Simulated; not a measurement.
# C5H4O3 at 11 levels of theory: results, times and hardware

C5H4O3 (SMILES CC1=CC(=O)OC1=O) has 12 atoms, and is taken here as neutral and with spin multiplicity 1. A run at the CCSD(T)/def2-TZVPP level (304 basis functions) needed 13 s, on one NVIDIA H100 GPU and 2 threads of an AMD EPYC 7R13 (Zen 3).

Neighbour distances: C–O 1.19 to 1.39 Å, C–C 1.33 to 1.49 Å, C–H 1.08 to 1.09 Å. Single points, run with an electronic-structure code. Each one ran with one NVIDIA H100 GPU and 2 threads of an AMD EPYC 7R13 (Zen 3).

| Method | Basis | Energy (hartree) | Correlation energy (hartree) | HOMO–LUMO gap (eV) | Dipole (D) | Wall time | Notes |
| --- | --- | --- | --- | --- | --- | --- | --- |
| LDA | def2-TZVPP (304 functions) | −415.44358 | – | 3.00 | – | 3.4 s |  |
| BLYP-D4 | def2-TZVPP (304 functions) | −418.71517 | – | 3.10 | – | 5.5 s |  |
| B97M-V | def2-TZVPP (304 functions) | −418.73589 | – | 3.76 | – | 3.8 s |  |
| r²SCAN-D4 | def2-TZVPP (304 functions) | −418.57846 | – | 3.49 | 4.67 | 3.6 s | also forces |
| HSE06-D4 | def2-TZVPP (304 functions) | −418.31345 | – | 4.86 | – | 4.1 s |  |
| LC-ωPBE | def2-TZVPP (304 functions) | −418.51410 | – | 10.66 | – | 5.5 s |  |
| PBE0-D4 | def2-TZVPP (304 functions) | −418.33413 | – | 5.64 | – | 3.0 s |  |
| B2PLYP | def2-TZVPP (304 functions) | −418.48211 | – | – | – | 6.0 s | 8 frozen orbitals |
| MP2 | def2-QZVPP (576 functions) | −418.02106 | −1.56109 | – | – | 6.5 s | 8 frozen orbitals |
| RPA@PBE | def2-TZVPP (304 functions) | −418.59506 | −2.24791 | – | – | 5.5 s | 8 frozen orbitals |
| CCSD(T) | def2-TZVPP (304 functions) | −417.98332 | −1.54134 | – | – | 13 s | 8 frozen orbitals |

No ratio to LDA/def2-TZVPP is drawn for the higher levels, because of different settings or a GPU on a shared host.

The CCSD(T)/def2-TZVPP run was launched with `dft run in.yaml --threads 2 --pin off --events-out ev --progress --plain --max-ram 32768MiB --backend cuda --devices 0, --max-vram 18GiB`.

Times are wall-clock times, each measured once on a shared host, where other jobs can slow it. Other jobs may have used the GPU too. The times of the program are those of a development build of December 2026. Unless noted, its times include a search for a lower state from other starts. The results hold for the settings shown, and need not be converged.
